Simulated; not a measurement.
What PBE and CCSD(T) cost for LiBH3S

LiBH3S has 6 atoms, and is taken here with a charge of +1 and with spin multiplicity 1. A run at the CCSD(T)/def2-TZVPP level (134 basis functions) finished in 2.5 s, on 2 threads of an AMD EPYC 9R45 (Zen 5). Every run below took under ten seconds.

Neighbour distances: B–S 1.85 Å, Li–B 2.22 Å, S–H 1.34 to 1.36 Å, B–H 1.20 Å. Single points, run with an electronic-structure code. Settings: def2-TZVPP (134 functions). Hardware for each run: 2 threads of an AMD EPYC 9R45 (Zen 5).

Method     Energy (hartree)  Correlation energy (hartree)  HOMO–LUMO gap (eV)  Wall time  Notes
PBE-D4     −431.84898        –                             –                   0.55 s
r²SCAN-D4  −432.03822        –                             –                   0.90 s
B3LYP-D4   −432.12665        –                             –                   0.70 s
PBE0-D4    −431.89414        –                             4.45                0.55 s
ωB97M-V    −432.03662        –                             –                   1.8 s
CCSD(T)    −431.53022        −0.36923                      –                   2.5 s      6 frozen orbitals

On like hardware and at like settings, CCSD(T) took about 1.4 times as long as ωB97M-V.

The CCSD(T) run was launched with:
    dft run in.yaml --threads 2 --pin off --events-out ev --progress --plain --max-ram 4352MiB

Each time is the wall time of a single run on a host shared with other jobs, which makes it rough. The times of the program are those of a development build of December 2026. Unless noted, its times include a search for a lower state from other starts. Results belong to these settings; their convergence is not shown here.
